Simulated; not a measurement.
The cost of calculations on C2H2Te

C2H2Te (SMILES C1=C[Te]1) has 5 atoms, and is taken here as neutral and with spin multiplicity 3, which need not be its ground state. A run at the B3LYP/ANO-RCC-VTZP level (156 basis functions) took 90 s, on 2 threads of an Arm Neoverse V1. Every run below took under five minutes.

Neighbour distances: C–Te 2.17 Å, C–C 1.27 Å, C–H 1.08 Å. Single points, run with an electronic-structure code. Settings: unrestricted. Each one ran with 2 threads of an Arm Neoverse V1.

Method     Basis                         Energy (hartree)  Dipole (D)  Wall time  Notes
PBEsol-D4  def2-SVP (64 functions)       −344.47803        0.31        6.0 s      core potential; also forces
B3LYP      ANO-RCC-VTZP (156 functions)  −6871.13028       –           90 s

No cost ratio is given, since the runs differ in settings.

The B3LYP/ANO-RCC-VTZP run was launched with:
    dft run in.yaml --threads 2 --pin off --events-out ev --progress --plain --max-ram 4352MiB

Times are wall-clock times, each measured once on a shared host, where other jobs can slow it. The times of the program are those of a development build of December 2026. Unless noted, its times include a search for a lower state from other starts. The results hold for the settings shown, and need not be converged.
